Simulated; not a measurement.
The cost of calculations on BSnSiH3ClF

BSnSiH3ClF has 8 atoms, and is taken here as neutral and with spin multiplicity 1. A run at the r²SCAN-D4/def2-SVP level (105 basis functions) took 1.2 s, on 2 threads of an Intel Xeon 6975P-C (Granite Rapids).

Neighbour distances include: Sn–Cl 2.62 Å, Sn–Si 2.71 Å, Si–F 1.63 Å, B–Cl 1.78 Å. Single points, computed with an electronic-structure code. Each run used 2 threads of an Intel Xeon 6975P-C (Granite Rapids).

Method     Basis                     Energy (hartree)  HOMO–LUMO gap (eV)  Wall time  Notes
r²SCAN-D4  def2-SVP (105 functions)  −1090.17067       2.93                1.2 s      no search from other starts; core potential
HF         STO-3G (58 functions)     −6827.62565       –                   0.46 s

No ratio is drawn from the two times, since the runs differ in settings.

The r²SCAN-D4/def2-SVP run was launched with:
    dft run input.yaml --threads 2 --pin off --max-ram 4350MiB --events-out events.jsonl --progress --plain --runs-dir runs

Times are wall-clock times, each measured once on a shared host, where other jobs can slow it. The times of the program are those of a development build of December 2026. Unless noted, its times include a search for a lower state from other starts. Results belong to these settings; their convergence is not shown here.
